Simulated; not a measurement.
# C5H6BF3: results and run times by method

C5H6BF3 (SMILES FB(F)C1=CCC(F)C1) has 15 atoms, and is taken here as neutral and with spin multiplicity 1. A run at the CCSD(T)/def2-SVP level (156 basis functions) took 69 s, on 4 threads of an Arm Neoverse V1. Every run below took under five minutes.

Neighbour distances include: C–F 1.39 Å, B–F 1.33 Å, C–C 1.35 to 1.53 Å, B–C 1.54 Å. Single points, computed with an electronic-structure code. Hardware for each run: 4 threads of an Arm Neoverse V1.
- PBE0 (def2-SVPD, 237 functions; also forces): 7.8 s; energy −517.73629 hartree, HOMO–LUMO gap 6.39 eV, dipole 2.88 D
- MP2 (def2-TZVPP, 363 functions; 9 frozen orbitals): 14 s; energy −517.81650 hartree, correlation energy −1.64150 hartree
- CCSD(T) (def2-SVP, 156 functions; 9 frozen orbitals): 69 s; energy −516.94516 hartree, correlation energy −1.38448 hartree

No ratio to PBE0/def2-SVPD is drawn for MP2/def2-TZVPP or CCSD(T)/def2-SVP, since the runs differ in settings.

Another geometry was used too. Neighbour distances include: C–F 1.38 Å, B–F 1.32 Å, C–C 1.34 to 1.54 Å, B–C 1.54 Å. Single point, computed with an electronic-structure code. Settings: def2-SVP (156 functions); no search from other starts. r²SCAN-D4 took 2.5 s on 4 threads of an Arm Neoverse V1. Result: energy −517.98990 hartree.

The CCSD(T)/def2-SVP run was launched with `dft run input.yaml --threads 4 --pin off --max-ram 7830MiB --events-out events.jsonl --progress --plain --runs-dir runs`.

Each time is the wall time of a single run on a host shared with other jobs, which makes it rough. The program was a development build of December 2026, and later builds may differ in speed. Unless noted, its times include a search for a lower state from other starts. Results belong to these settings; their convergence is not shown here.
